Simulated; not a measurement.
# Timings for Si19PH30: PBE, MP2 and more

Si19PH30 has 50 atoms, and is taken here as neutral and with spin multiplicity 2. A run at the MP2/def2-SVP level (510 basis functions) took 9.5 s, on one NVIDIA H100 GPU and 4 threads of an AMD EPYC 7R13 (Zen 3), building on an earlier run. Every run below took under a minute.

Neighbour distances: Si–P 2.28 to 2.29 Å, Si–Si 2.34 to 2.38 Å, P–H 1.44 Å, Si–H 1.50 to 1.52 Å. Single points, run with an electronic-structure code. Settings: unrestricted; no search from other starts; started from an earlier run. Each run used one NVIDIA H100 GPU and 4 threads of an AMD EPYC 7R13 (Zen 3).

| Method | Basis | Energy (hartree) | Correlation energy (hartree) | Dipole (D) | Wall time | Notes |
| --- | --- | --- | --- | --- | --- | --- |
| PBE-D4 | def2-TZVP (920 functions) | −5857.15164 | – | 1.40 | 11 s | density fitting; also forces |
| revPBE-D4 | def2-TZVP (920 functions) | −5859.07983 | – | – | 8.0 s | density fitting |
| r²SCAN-D4 | def2-TZVP (920 functions) | −5859.57122 | – | – | 13 s | density fitting |
| PBE0-D4 | def2-TZVP (920 functions) | −5857.73007 | – | – | 11 s | density fitting |
| MP2 | def2-SVP (510 functions) | −5848.11460 | −1.99332 | – | 9.5 s | 100 frozen orbitals |

No ratio to PBE-D4/def2-TZVP is drawn for r²SCAN-D4/def2-TZVP, PBE0-D4/def2-TZVP or MP2/def2-SVP, since the runs differ in settings.

The MP2/def2-SVP run was launched with `dft run in.yaml --threads 4 --pin off --events-out ev --progress --plain --max-ram 41984MiB --backend cuda --devices 0, --max-vram 37GiB`.

Each time is the wall time of a single run on a shared host, where other jobs can slow it. Other jobs may have used the GPU too. The times of the program are those of a development build of December 2026. Results belong to these settings; their convergence is not shown here.
